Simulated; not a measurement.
# How long does PBE0 take for ZrPH4OCl3?

ZrPH4OCl3 has 10 atoms, and is taken here as neutral and with spin multiplicity 1. A geometry optimisation at the PBE0-D4/def2-SVP level (137 basis functions) needed 3.1 min, on 4 threads of an Arm Neoverse N1. Every run below took under five minutes.

Neighbour distances at the start: Zr–Cl 2.34 to 2.47 Å, Zr–O 1.87 Å, P–H 1.43 Å, O–H 0.96 Å. No bond of normal length joins ZrHOCl3 and PH3, which come within 2.57 Å. Geometry optimisation, run with an electronic-structure code. Settings: def2-SVP (137 functions); core potential. PBE0-D4 took 3.1 min on 4 threads of an Arm Neoverse N1. Result: energy −1845.66830 hartree, dipole 3.68 D.

Neighbour distances at the start: Zr–Cl 2.36 to 2.37 Å, Zr–O 2.01 Å, P–H 1.43 to 1.44 Å, O–H 0.97 Å. No bond of normal length joins ZrHOCl3 and PH3, which come within 2.21 Å. Geometry optimisation, run with an electronic-structure code. Settings: def2-SVP (137 functions); core potential. BLYP-D4 took 24 s on 4 threads of an Intel Xeon at 2.8 GHz (Skylake/Cascade Lake). Result: energy −1846.29397 hartree, dipole 2.62 D.

The PBE0-D4 run was launched with `dft run input.yaml --threads 4 --pin off --max-ram 5120MiB --backend cpu --events-out ev --progress --plain --runs-dir out`.

Each time is the wall time of a single run on a shared host, where other jobs can slow it. The program was a development build of December 2026, and later builds may differ in speed. Unless noted, its times include a search for a lower state from other starts. Results belong to these settings; their convergence is not shown here.
